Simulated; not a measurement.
# What MP2 and CCSD(T) cost for AlBH4SeO

AlBH4SeO (SMILES B1[OH+][AlH2-][Se]1) has 8 atoms, and is taken here as neutral and with spin multiplicity 1. A run at the CCSD(T)/def2-SVP level (98 basis functions) took 7.8 s, on 2 threads of an Arm Neoverse V1. Every run below took under ten seconds.

Neighbour distances include: Al–Se 2.45 Å, B–Se 1.91 Å, Al–O 2.00 Å, B–O 1.42 Å. Single points, computed with an electronic-structure code. Each run used 2 threads of an Arm Neoverse V1.
- MP2 (def2-TZVPP, 208 functions; 16 frozen orbitals): 5.7 s; energy −2744.50054 hartree, correlation energy −0.69576 hartree
- CCSD(T) (def2-SVP, 98 functions; 16 frozen orbitals): 7.8 s; energy −2743.92273 hartree, correlation energy −0.61926 hartree

No cost ratio is given, since the runs differ in settings.

The CCSD(T)/def2-SVP run was launched with `dft run input.yaml --threads 2 --pin off --max-ram 4350MiB --events-out events.jsonl --progress --plain --runs-dir runs`.

Each time is the wall time of a single run on a host shared with other jobs, which makes it rough. The program was a development build of December 2026, and later builds may differ in speed. Unless noted, its times include a search for a lower state from other starts. The results hold for the settings shown, and need not be converged.
